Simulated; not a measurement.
# Timings for Ga31CN32: PBEsol and HSE06

The system is a supercell of composition Ga31CN32 with a charge of +1 per cell. A run at the HSE06 level (64 atoms, 1×1×1 shifted k mesh) took 14 s, on one NVIDIA GB200 GPU and 8 threads of an Arm Neoverse V2. Every run below took under a minute.

Cell: 64 atoms, edges of 8.996 Å, angles of 90°, 11.38 Å³ per atom. Single point with forces, populations and analysis of states, computed with an electronic-structure code. Settings: plane waves to 420 eV with PAW; a 1×1×1 shifted k mesh; no spin polarisation; symmetry off. HSE06 took 14 s on one NVIDIA GB200 GPU and 8 threads of an Arm Neoverse V2. Result: gap 4.15 eV, largest force 0.058 eV/Å.

Starting cell: 64 atoms, edges of 8.996 Å, angles of 90°, 11.38 Å³ per atom. Its atoms' positions may differ from those above. Relaxation of the atoms, run with an electronic-structure code. Further output: populations. Settings: plane waves to 420 eV with PAW; a 1×1×1 shifted k mesh; no spin polarisation; symmetry off. PBEsol took 5.0 s on one NVIDIA GB200 GPU and 8 threads of an Arm Neoverse V2. Result: gap 2.83 eV.

The HSE06 run was launched with `dft run in.yaml --threads 8 --pin off --max-ram 118750MiB --runs-dir r --events-out ev --progress --plain --backend cuda --devices 0, --max-vram 170GiB`.

Times are wall-clock times, each measured once on a host shared with other jobs, which makes it rough. Other jobs may have used the GPU too. The times of the program are those of a development build of December 2026. Gaps lie between the cell's highest filled and lowest empty level on the k mesh. The 1×1×1 mesh is coarse, and a denser one would cost more. The results hold for the settings shown, and need not be converged.
